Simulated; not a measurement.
# The cost of calculations on WO2

WO2 has 3 atoms, and is taken here as neutral and with spin multiplicity 3, which need not be its ground state. A run at the CCSDT(Q)/def2-SVP level (60 basis functions) took 24 s, on one NVIDIA H100 GPU and 2 threads of an AMD EPYC 7R13 (Zen 3).

Neighbour distances: W–O 1.70 Å. Single points, run with an electronic-structure code. Settings: def2-SVP (60 functions); core potential.

| Method | Energy (hartree) | Correlation energy (hartree) | Dipole (D) | Wall time | Hardware | Notes |
| --- | --- | --- | --- | --- | --- | --- |
| PBE | −217.32812 | – | – | 3.2 s | 1 thread, AMD EPYC 7R13 (Zen 3) | unrestricted |
| B97M-V | −217.35982 | – | – | 17 s | 1 thread, AMD EPYC 7R13 (Zen 3) | unrestricted |
| r²SCAN | −217.39056 | – | 4.18 | 10 s | 1 thread, AMD EPYC 7R13 (Zen 3) | unrestricted; also forces |
| HF | −215.95946 | – | – | 3.0 s | 1 thread, AMD EPYC 7R13 (Zen 3) | unrestricted |
| B3LYP | −217.43806 | – | – | 2.7 s | 1 thread, AMD EPYC 7R13 (Zen 3) | unrestricted |
| PBE0 | −217.24362 | – | 4.42 | 3.0 s | 1 thread, AMD EPYC 7R13 (Zen 3) | unrestricted; also forces |
| ωB97M-V | −217.27162 | – | 4.63 | 14 s | 1 thread, AMD EPYC 7R13 (Zen 3) | unrestricted; also forces |
| B2PLYP | −217.10202 | – | – | 5.5 s | 1 thread, AMD EPYC 7R13 (Zen 3) | 6 frozen orbitals; unrestricted |
| RPA@PBE | −216.71079 | −0.80862 | – | 5.5 s | 1 thread, AMD EPYC 7R13 (Zen 3) | 6 frozen orbitals; unrestricted |
| CCSD(T) | −216.52693 | −0.57304 | – | 35 s | 1 thread, AMD EPYC 7R13 (Zen 3) | 6 frozen orbitals; restricted open-shell; also forces |
| CCSDT(Q) | −216.53183 | −0.57236 | – | 24 s | 1 × NVIDIA H100 + 2 threads, AMD EPYC 7R13 (Zen 3) | 6 frozen orbitals; unrestricted |

No ratio to PBE is drawn for the higher levels, because of different hardware or settings or searches for a lower state.

Another geometry was used too. Neighbour distances: W–O 1.72 Å. Single points, run with an electronic-structure code. Settings: def2-TZVP (102 functions); unrestricted; no search from other starts; core potential; started from an earlier run. Each one ran with 4 threads of an Arm Neoverse V1.

| Method | Energy (hartree) | Correlation energy (hartree) | Wall time | Notes |
| --- | --- | --- | --- | --- |
| PBE-D4 | −217.53004 | – | 1.0 s |  |
| MP2 | −217.03718 | −0.85981 | 0.75 s | 2 frozen orbitals |

No ratio is drawn from the two times, because of a start from an earlier run.

The CCSDT(Q)/def2-SVP run was launched with `dft run in.yaml --threads 2 --pin off --events-out ev --progress --plain --max-ram 24576MiB --backend cuda --devices 0, --max-vram 18GiB`.

Times are wall-clock times, each measured once on a host shared with other jobs, which makes it rough. Other jobs may have used the GPU too. The program was a development build of December 2026, and later builds may differ in speed. Unless noted, its times include a search for a lower state from other starts. The results hold for the settings shown, and need not be converged.
